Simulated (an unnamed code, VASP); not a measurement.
# The cost of calculations on In4Sb3N

The system is a crystal of composition In4Sb3N. A run at the HSE06 level (8 atoms, 2×2×2 k mesh) took 72 s in the unnamed code, on one NVIDIA H100 GPU and 2 threads of an AMD EPYC 7R13 (Zen 3).

Cell: 8 atoms, space group P-43m, edges of 6.159 Å, angles of 90°, 29.20 Å³ per atom. Single points with forces, stress and bands on a path, run with the unnamed code. Settings: no spin polarisation.

| Method | Basis | k mesh | Gap (eV) | Pressure (GPa) | Largest force (eV/Å) | Wall time | Hardware | Notes |
| --- | --- | --- | --- | --- | --- | --- | --- | --- |
| PBE | PAW, 420 eV | 4×4×4 | none | 1.7 | 0.005 | 17 s | 2 threads, AMD EPYC 7R13 (Zen 3) |  |
| r²SCAN | PAW, 500 eV | 4×4×4 | none | 0.0 | 0.000 | 13 s | 2 threads, AMD EPYC 7R13 (Zen 3) | also fields on a grid |
| HSE06 | PAW, 420 eV | 2×2×2 | none | 0.0 | 0.039 | 72 s | 1 × NVIDIA H100 + 2 threads, AMD EPYC 7R13 (Zen 3) | also fields on a grid |

No ratio to PBE is drawn for r²SCAN or HSE06, since the runs differ in hardware or settings.

Starting cell: 8 atoms, space group P-43m, edges of 6.230 Å, angles of 90°, 30.23 Å³ per atom. Relaxation of cell and atoms, computed with VASP 6.6.1. Settings: plane waves to 660 eV with PAW (In_d, N, Sb); a 4×4×4 k mesh; no spin polarisation. r²SCAN result: relaxed volume 29.24 Å³/atom, no gap.

r²SCAN includes a first relaxation with PBE.

Each step of the r²SCAN (VASP) run was launched with `mpirun -np 1 vasp_std > vasp.out`.

Times are wall-clock times, each measured once on a shared host, where other jobs can slow it. Other jobs may have used the GPU too. The unnamed code was a development build of December 2026, and later builds may differ in speed. The 2×2×2 mesh is coarse, and a denser one would cost more. The results hold for the settings shown, and need not be converged.
